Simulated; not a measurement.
# What PBE and CCSD(T) cost for AlH3OF

AlH3OF has 6 atoms, and is taken here with a charge of +1 and with spin multiplicity 1. A run at the CCSD(T)/def2-TZVPP level (146 basis functions) finished in 6.5 s, on 2 threads of an Arm Neoverse V1. Every run below took under ten seconds.

Neighbour distances include: Al–F 1.90 Å, Al–O 1.62 Å, Al–H 1.55 Å, F–H 0.94 Å. Single points, run with an electronic-structure code. Settings: def2-TZVPP (146 functions). Each run used 2 threads of an Arm Neoverse V1.

| Method | Energy (hartree) | Correlation energy (hartree) | HOMO–LUMO gap (eV) | Wall time | Notes |
| --- | --- | --- | --- | --- | --- |
| PBE-D4 | −418.85713 | – | – | 1.3 s |  |
| r²SCAN-D4 | −419.06728 | – | – | 2.2 s |  |
| B3LYP-D4 | −419.20231 | – | – | 1.4 s |  |
| PBE0-D4 | −418.88066 | – | 8.71 | 1.4 s |  |
| ωB97M-V | −419.10686 | – | – | 5.5 s |  |
| CCSD(T) | −418.46538 | −0.59867 | – | 6.5 s | 7 frozen orbitals |

On like hardware and at like settings, r²SCAN-D4 took about 1.7 times as long as PBE-D4, ωB97M-V about 4.2 times and CCSD(T) about 5.0 times.

The CCSD(T) run was launched with `dft run in.yaml --threads 2 --pin off --events-out ev --progress --plain --max-ram 4352MiB`.

Each time is the wall time of a single run on a host shared with other jobs, which makes it rough. The program was a development build of December 2026, and later builds may differ in speed. Unless noted, its times include a search for a lower state from other starts. The results hold for the settings shown, and need not be converged.
